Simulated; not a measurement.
# The cost of calculations on C7H10O

C7H10O (SMILES CC1=CC(=O)C(C)C1) has 18 atoms, and is taken here as neutral and with spin multiplicity 1. A run at the CCSD(T)/def2-SVP level (162 basis functions) finished in 57 s, on 4 threads of an Arm Neoverse V1. Every run below took under a minute.

Neighbour distances: C–O 1.21 Å, C–C 1.35 to 1.54 Å, C–H 1.09 to 1.11 Å. Single points, run with an electronic-structure code. Each run used 4 threads of an Arm Neoverse V1.
- MP2 (def2-TZVPP, 388 functions; 8 frozen orbitals): 13 s; energy −347.27044 hartree, correlation energy −1.37966 hartree
- CCSD(T) (def2-SVP, 162 functions; 8 frozen orbitals): 57 s; energy −346.74624 hartree, correlation energy −1.24094 hartree

No cost ratio is given, since the runs differ in settings.

Another geometry was used too. Neighbour distances: C–O 1.21 Å, C–C 1.34 to 1.53 Å, C–H 1.08 to 1.09 Å. Single point, computed with an electronic-structure code. Settings: def2-SVP (162 functions); no search from other starts. r²SCAN-D4 took 2.3 s on 4 threads of an Arm Neoverse V1. Result: energy −347.52902 hartree.

The CCSD(T)/def2-SVP run was launched with `dft run input.yaml --threads 4 --pin off --max-ram 7830MiB --events-out events.jsonl --progress --plain --runs-dir runs`.

Each time is the wall time of a single run on a host shared with other jobs, which makes it rough. The program was a development build of December 2026, and later builds may differ in speed. Unless noted, its times include a search for a lower state from other starts. The results hold for the settings shown, and need not be converged.
